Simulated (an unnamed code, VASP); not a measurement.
# Timings for CaTlBr3: PBEsol and r²SCAN

The system is a crystal of composition CaTlBr3. A relaxation of cell and atoms at the r²SCAN+rVV10 level (10 atoms, 4×4×4 k mesh) needed 69 min in VASP, with 1 MPI rank on an AMD EPYC (Zen 5).

Starting cell: 10 atoms, space group Pm-3m, edges of 8.132 Å, angles of 60°, 38.03 Å³ per atom. Relaxation of cell and atoms, run with VASP 6.6.1. Settings: plane waves to 550 eV with PAW (Br, Ca_sv, Tl_d); a 4×4×4 k mesh; no spin polarisation. r²SCAN+rVV10 took 69 min with 1 MPI rank on an AMD EPYC (Zen 5). Result: relaxed volume 39.14 Å³/atom, gap 0.05 eV.

The time of r²SCAN+rVV10 includes a first relaxation with PBE, which took 20 min.

Starting cell: 10 atoms, space group Fm-3m, edges of 7.746 Å, angles of 60°, 32.86 Å³ per atom. Relaxation of cell and atoms, computed with the unnamed code. Settings: plane waves to 420 eV with PAW; a 4×4×4 k mesh; no spin polarisation. PBEsol result: relaxed volume 38.03 Å³/atom, no gap.

Each step of the r²SCAN+rVV10 run was launched with `mpirun -np 1 vasp_std > vasp.out`.

Each time is the wall time of a single run on a shared host, where other jobs can slow it. The unnamed code was a development build of December 2026. Gaps are read on the k mesh, which can miss the band edges. The results hold for the settings shown, and need not be converged.
